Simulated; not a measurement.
# How long does PBE0 take for C3H7NaO2?

C3H7NaO2 has 13 atoms, and is taken here as neutral and with spin multiplicity 3, which need not be its ground state. A run at the PBE0/def2-SVPD level (180 basis functions) finished in 14 s, on 2 threads of an Intel Xeon Platinum 8488C (Sapphire Rapids). Every run below took under a minute.

Neighbour distances include: Na–O 2.08 to 2.15 Å, Na–C 2.63 Å, C–O 1.31 to 1.60 Å, C–C 1.54 Å. Single point, run with an electronic-structure code. Settings: def2-SVPD (180 functions); unrestricted. PBE0 took 14 s on 2 threads of an Intel Xeon Platinum 8488C (Sapphire Rapids). Result: energy −430.53179 hartree.

Another geometry was used too. Neighbour distances include: Na–O 1.87 to 2.04 Å, Na–C 2.40 Å, C–O 1.30 to 1.54 Å, C–C 1.54 Å. Single point, computed with an electronic-structure code. Settings: def2-SVP (120 functions); unrestricted; no search from other starts. r²SCAN-D4 took 3.9 s on 2 threads of an Intel Xeon Platinum 8488C (Sapphire Rapids). Result: energy −430.72178 hartree.

The PBE0/def2-SVPD run was launched with `dft run input.yaml --threads 2 --pin off --max-ram 4350MiB --events-out events.jsonl --progress --plain --runs-dir runs`.

Times are wall-clock times, each measured once on a shared host, where other jobs can slow it. The times of the program are those of a development build of December 2026. Unless noted, its times include a search for a lower state from other starts. The results hold for the settings shown, and need not be converged.
